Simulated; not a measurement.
# C2H5Ge at 3 levels of theory: results, times and hardware

C2H5Ge has 8 atoms, and is taken here with a charge of +1 and with spin multiplicity 1. A run at the CCSD(T)/def2-TZVP level (140 basis functions) took 15 s, on 1 thread of an Intel Xeon 6975P-C (Granite Rapids). Every run below took under a minute.

Neighbour distances: Ge–C 1.93 Å, C–C 1.55 Å, C–H 1.10 to 1.11 Å. Single points, run with an electronic-structure code. Hardware for each run: 1 thread of an Intel Xeon 6975P-C (Granite Rapids).

| Method | Basis | Energy (hartree) | Correlation energy (hartree) | HOMO–LUMO gap (eV) | Wall time | Notes |
| --- | --- | --- | --- | --- | --- | --- |
| PBE0 | def2-TZVPD (173 functions) | −2155.57464 | – | 4.25 | 3.9 s | also forces |
| CCSD(T) | def2-TZVP (140 functions) | −2154.34490 | −0.58894 | – | 15 s | 11 frozen orbitals |

No cost ratio is given, since the runs differ in settings.

Another geometry was used too. Neighbour distances: Ge–C 1.97 Å, C–C 1.56 Å, C–H 1.09 to 1.10 Å. Single point, run with an electronic-structure code. Settings: def2-SVP (85 functions); no search from other starts. r²SCAN-D4 took 1.9 s on 1 thread of an Intel Xeon 6975P-C (Granite Rapids). Result: energy −2155.52208 hartree.

The CCSD(T)/def2-TZVP run was launched with `dft run input.yaml --threads 1 --pin off --max-ram 2610MiB --events-out events.jsonl --progress --plain --runs-dir runs`.

Times are wall-clock times, each measured once on a host shared with other jobs, which makes it rough. The times of the program are those of a development build of December 2026. Unless noted, its times include a search for a lower state from other starts. The results hold for the settings shown, and need not be converged.
